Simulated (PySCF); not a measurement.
# How long does PBE0 take for BN2H4Br?

BN2H4Br (SMILES NB(N)Br) has 8 atoms, and is taken here as neutral and with spin multiplicity 1. A TDDFT calculation at the PBE0/def2-SVPD level (133 basis functions) needed 9.2 s in PySCF, on 1 thread of an Arm Neoverse V2. Every run below took under a minute.

Neighbour distances: B–Br 1.91 Å, B–N 1.40 Å, N–H 1.00 Å. TDDFT calculation with polarisability, run with PySCF 2.14.0 (with in-house routines). Settings: def2-SVPD (133 functions); density fitting. PBE0 (6 singlets and 2 triplets) took 9.2 s on 1 thread of an Arm Neoverse V2. Result: lowest singlet excitation 6.26 eV, HOMO–LUMO gap 7.55 eV.

Another geometry was used too. Neighbour distances: B–Br 1.96 Å, B–N 1.41 Å, N–H 1.01 Å. Single point, computed with PySCF 2.14.0 (with in-house routines). Settings: ma-def2-TZVP (181 functions); density fitting. ωB97X-D3(BJ) took 10 s on 1 thread of an Arm Neoverse N1. Result: energy −2711.07981 hartree, HOMO–LUMO gap 10.60 eV, dipole 3.08 D.

Each time is the wall time of a single run on a shared host, where other jobs can slow it. The results hold for the settings shown, and need not be converged.
